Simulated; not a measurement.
# What r²SCAN and CCSD(T) cost for GeSiHF2

GeSiHF2 (SMILES F[SiH][Ge][F]) has 5 atoms, and is taken here as neutral and with spin multiplicity 2. A run at the CCSD(T)/def2-SVP level (83 basis functions) took 23 s, on 1 thread of an Intel Xeon 6975P-C (Granite Rapids). Every run below took under a minute.

Neighbour distances: Ge–Si 2.43 Å, Ge–F 1.79 Å, Si–F 1.63 Å, Si–H 1.50 Å. Single points, run with an electronic-structure code. Settings: unrestricted. Each one ran with 1 thread of an Intel Xeon 6975P-C (Granite Rapids).
- PBE0 (def2-TZVPD, 186 functions; also forces): 11 s; energy −2566.35442 hartree, dipole 0.86 D
- MP2 (def2-TZVPP, 166 functions; 16 frozen orbitals): 9.0 s; energy −2564.73007 hartree, correlation energy −0.82555 hartree
- CCSD(T) (def2-SVP, 83 functions; 16 frozen orbitals): 23 s; energy −2563.96018 hartree, correlation energy −0.69119 hartree

No ratio to PBE0/def2-TZVPD is drawn for MP2/def2-TZVPP or CCSD(T)/def2-SVP, since the runs differ in settings.

Another geometry was used too. Neighbour distances: Ge–Si 2.37 Å, Ge–F 1.84 Å, Si–F 1.63 Å, Si–H 1.47 Å. Single point, computed with an electronic-structure code. Settings: def2-SVP (83 functions); unrestricted; no search from other starts. r²SCAN-D4 took 3.6 s on 1 thread of an Intel Xeon 6975P-C (Granite Rapids). Result: energy −2566.18023 hartree.

The CCSD(T)/def2-SVP run was launched with `dft run input.yaml --threads 1 --pin off --max-ram 2610MiB --events-out events.jsonl --progress --plain --runs-dir runs`.

Times are wall-clock times, each measured once on a shared host, where other jobs can slow it. The times of the program are those of a development build of December 2026. Unless noted, its times include a search for a lower state from other starts. The results hold for the settings shown, and need not be converged.
